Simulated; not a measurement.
# The cost of calculations on C4H12BNS

C4H12BNS (SMILES BN.C=C(C)SC) has 19 atoms, and is taken here as neutral and with spin multiplicity 1. A run at the r²SCAN-D4/def2-SVP level (162 basis functions) finished in 2.4 s, on 4 threads of an Arm Neoverse V2. Every run below took under ten seconds.

Neighbour distances include: C–S 1.77 to 1.81 Å, C–C 1.32 to 1.50 Å, B–N 1.38 Å, N–H 1.01 Å. No bond of normal length joins C4H8S and BNH4, which come within 2.80 Å. Single points, computed with an electronic-structure code. Each one ran with 4 threads of an Arm Neoverse V2.

| Method | Basis | Energy (hartree) | Wall time | Notes |
| --- | --- | --- | --- | --- |
| r²SCAN-D4 | def2-SVP (162 functions) | −636.96593 | 2.4 s | no search from other starts |
| HF | STO-3G (51 functions) | −627.88657 | 0.26 s |  |

No ratio is drawn from the two times, since the runs differ in settings.

The r²SCAN-D4/def2-SVP run was launched with `dft run input.yaml --threads 4 --pin off --max-ram 7830MiB --events-out events.jsonl --progress --plain --runs-dir runs`.

Each time is the wall time of a single run on a host shared with other jobs, which makes it rough. The program was a development build of December 2026, and later builds may differ in speed. Unless noted, its times include a search for a lower state from other starts. The results hold for the settings shown, and need not be converged.
